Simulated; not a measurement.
# GeSi6 at 2 levels of theory: results, times and hardware

GeSi6 has 7 atoms, and is taken here with a charge of +1 and with spin multiplicity 2. A run at the CCSD(T)/def2-SVP level (140 basis functions) finished in 54 s, on 4 threads of an Arm Neoverse V1, building on an earlier run. Every run below took under five minutes.

Neighbour distances: Ge–Si 2.59 to 2.61 Å, Si–Si 2.44 to 2.52 Å. Single points, run with an electronic-structure code. Settings: unrestricted; no search from other starts. Each run used 4 threads of an Arm Neoverse V1.

| Method | Basis | Energy (hartree) | Correlation energy (hartree) | Wall time | Notes |
| --- | --- | --- | --- | --- | --- |
| PBE0-D4 | def2-TZVP (270 functions) | −3812.77606 | – | 2.8 min |  |
| CCSD(T) | def2-SVP (140 functions) | −3808.61228 | −0.85528 | 54 s | 39 frozen orbitals; started from an earlier run |

No ratio is drawn from the two times, since the runs differ in settings.

The CCSD(T)/def2-SVP run was launched with `dft run in.yaml --threads 4 --pin off --events-out ev --progress --plain --max-ram 4787MiB`.

Times are wall-clock times, each measured once on a shared host, where other jobs can slow it. The program was a development build of December 2026, and later builds may differ in speed. The results hold for the settings shown, and need not be converged.
